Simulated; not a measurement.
# Timings for K8Ta8O24F: r²SCAN and HSE06

The system is a supercell of composition K8Ta8O24F with a charge of −1 per cell. A run at the HSE06 level (41 atoms, 1×1×1 shifted k mesh) finished in 82 s, on 7 threads of an Arm Neoverse V2.

Cell: 41 atoms, edges of 7.971 Å, angles of 90°, 12.35 Å³ per atom. Single points with forces, populations and analysis of states, computed with an electronic-structure code. Settings: a 1×1×1 shifted k mesh; no spin polarisation; symmetry off. Each one ran with 7 threads of an Arm Neoverse V2.
- r²SCAN (plane waves to 500 eV with PAW): 15 s; gap 2.40 eV, largest force 0.087 eV/Å
- HSE06 (plane waves to 420 eV with PAW): 82 s; gap 3.53 eV, largest force 0.219 eV/Å

No cost ratio is given, since the runs differ in settings.

Starting cell: 41 atoms, edges of 7.971 Å, angles of 90°, 12.35 Å³ per atom. Its atoms' positions may differ from those above. Relaxation of the atoms, run with an electronic-structure code. Further output: populations and analysis of states. Settings: plane waves to 420 eV with PAW; a 1×1×1 shifted k mesh; no spin polarisation; symmetry off. HSE06 took 16 s on one NVIDIA GB200 GPU and 8 threads of an Arm Neoverse V2. Result: gap 3.77 eV.

The HSE06 (single point) run was launched with `dft run in.yaml --threads 7 --pin off --max-ram 13300MiB --runs-dir r --events-out ev --progress --plain`.

Each time is the wall time of a single run on a shared host, where other jobs can slow it. Other jobs may have used the GPU too. The times of the program are those of a development build of December 2026. Gaps lie between the cell's highest filled and lowest empty level on the k mesh. The 1×1×1 mesh is coarse, and a denser one would cost more. Results belong to these settings; their convergence is not shown here.
